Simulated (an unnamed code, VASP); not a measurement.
# The cost of calculations on Cd2Sn4Te2

The system is an interface cell of composition Cd2Sn4Te2. A run at the HSE06 level (8 atoms, 4×3×2 k mesh) took 79 s in the unnamed code, on 7 threads of an Arm Neoverse V2.

Cell: 8 atoms, edges of 4.589, 6.489 and 9.303 Å, angles of 90°. Single point with forces, populations and analysis of states, run with the unnamed code. Settings: plane waves to 420 eV with PAW; a 4×3×2 k mesh; no spin polarisation. HSE06 took 79 s on 7 threads of an Arm Neoverse V2. Result: gap 0.54 eV, largest force 0.165 eV/Å.

The cell is the same as above. Single point with forces and stress, run with VASP 6.6.1. Settings: plane waves to 400 eV with PAW (Cd, Sn_d, Te); a 6×4×3 k mesh; no spin polarisation; PBEsol. Result: gap 0.05 eV, largest force 0.013 eV/Å.

The HSE06 run was launched with `dft run in.yaml --threads 7 --pin off --max-ram 13300MiB --runs-dir r --events-out ev --progress --plain`.

Times are wall-clock times, each measured once on a shared host, where other jobs can slow it. The times of the unnamed code are those of a development build of December 2026. Gaps lie between the cell's highest filled and lowest empty level on the k mesh. Results belong to these settings; their convergence is not shown here.
